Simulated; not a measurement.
In3GaN4 at 2 levels of theory: results, times and hardware

The system is a periodic cell of composition In3GaN4. A run at the HSE06 level (64 atoms, 1×1×1 shifted k mesh) needed 30 s, on one NVIDIA GB300 GPU and 8 threads of an Arm Neoverse V2. Every run below took under a minute.

Cell: 64 atoms, space group P1, edges of 9.723 Å, angles of 90°, 14.36 Å³ per atom. Single point with forces, populations and analysis of states, run with an electronic-structure code. Settings: plane waves to 420 eV with PAW; a 1×1×1 shifted k mesh; no spin polarisation; symmetry off. HSE06 took 30 s on one NVIDIA GB300 GPU and 8 threads of an Arm Neoverse V2. Result: gap 2.42 eV, largest force 0.119 eV/Å.

Starting cell: 64 atoms, space group P1, edges of 9.729 Å, angles of 90°, 14.39 Å³ per atom. Relaxation of the atoms and part of the cell, computed with an electronic-structure code. Further output: populations. Settings: plane waves to 420 eV with PAW; a 1×1×1 shifted k mesh; no spin polarisation; symmetry off. PBEsol took 9.5 s on one NVIDIA GB300 GPU and 8 threads of an Arm Neoverse V2. Result: relaxed volume 14.36 Å³/atom, gap 1.42 eV.

The HSE06 run was launched with:
    dft run in.yaml --threads 8 --pin off --max-ram 118750MiB --runs-dir r --events-out ev --progress --plain --backend cuda --devices 0,

Each time is the wall time of a single run on a host shared with other jobs, which makes it rough. Other jobs may have used the GPU too. The program was a development build of December 2026, and later builds may differ in speed. Gaps are read on the k mesh, which can miss the band edges. Results belong to these settings; their convergence is not shown here.
